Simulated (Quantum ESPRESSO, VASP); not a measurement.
# Timings for RbSi: PBE and PBE0

The system is a crystal of composition RbSi. A run at the PBE0 level (2 atoms, 4×4×4 k mesh) finished in 34 min in VASP, with 1 MPI rank on an Intel Xeon Platinum 8259CL (Cascade Lake).

Cell: 2 atoms, space group Immm, edges of 5.075 Å, angles of 127.7°, 116.1° and 87°, 44.21 Å³ per atom. Single point with forces and stress, computed with VASP 6.6.1. Settings: plane waves to 400 eV with PAW (Rb_sv, Si); a 4×4×4 k mesh; no spin polarisation. PBE0 took 34 min with 1 MPI rank on an Intel Xeon Platinum 8259CL (Cascade Lake). Result: no gap, pressure 2.6 GPa.

The time of PBE0 includes a first step with PBE, which took 25 s.

The cell is the same as above. Single point with forces and stress, computed with Quantum ESPRESSO 7.5. Settings: plane waves to 816 eV with SSSP 1.3 efficiency PBE; an 8×8×8 k mesh; no spin polarisation. Result: no gap, pressure 3.2 GPa.

Each step of the PBE0 run was launched with `mpirun -np 1 vasp_std > vasp.out`.

Each time is the wall time of a single run on a shared host, where other jobs can slow it. The 4×4×4 mesh is coarse, and a denser one would cost more. The results hold for the settings shown, and need not be converged.
